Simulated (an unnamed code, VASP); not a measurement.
# The cost of calculations on Li32MgBr32

The system is a supercell of composition Li32MgBr32. A run at the HSE06 level (65 atoms, 1×1×1 shifted k mesh) needed 20 s in the unnamed code, on one NVIDIA GB300 GPU and 8 threads of an Arm Neoverse V2.

Cell: 65 atoms, edges of 10.823 Å, angles of 90°, 19.50 Å³ per atom. Single point with forces, populations and analysis of states, computed with the unnamed code. Settings: plane waves to 420 eV with PAW; a 1×1×1 shifted k mesh; no spin polarisation; symmetry off. HSE06 took 20 s on one NVIDIA GB300 GPU and 8 threads of an Arm Neoverse V2. Result: gap 2.40 eV, largest force 0.059 eV/Å.

Cell: 65 atoms, edges of 10.823 Å, angles of 90°, 19.50 Å³ per atom. Its atoms' positions may differ from those above. Single point with forces and stress, run with VASP 6.6.1. Settings: plane waves to 650 eV with PAW (Br, Li_sv, Mg); a 1×1×1 shifted k mesh; no spin polarisation; symmetry off; PBEsol with 1 MPI rank on an Intel Xeon Platinum 8259CL (Cascade Lake). Result: gap 1.66 eV, pressure 1.6 GPa, largest force 0.056 eV/Å.

The HSE06 run was launched with `dft run in.yaml --threads 8 --pin off --max-ram 118750MiB --runs-dir r --events-out ev --progress --plain --backend cuda --devices 0,`.

Each time is the wall time of a single run on a shared host, where other jobs can slow it. Other jobs may have used the GPU too. The times of the unnamed code are those of a development build of December 2026. Gaps lie between the cell's highest filled and lowest empty level on the k mesh. The results hold for the settings shown, and need not be converged.
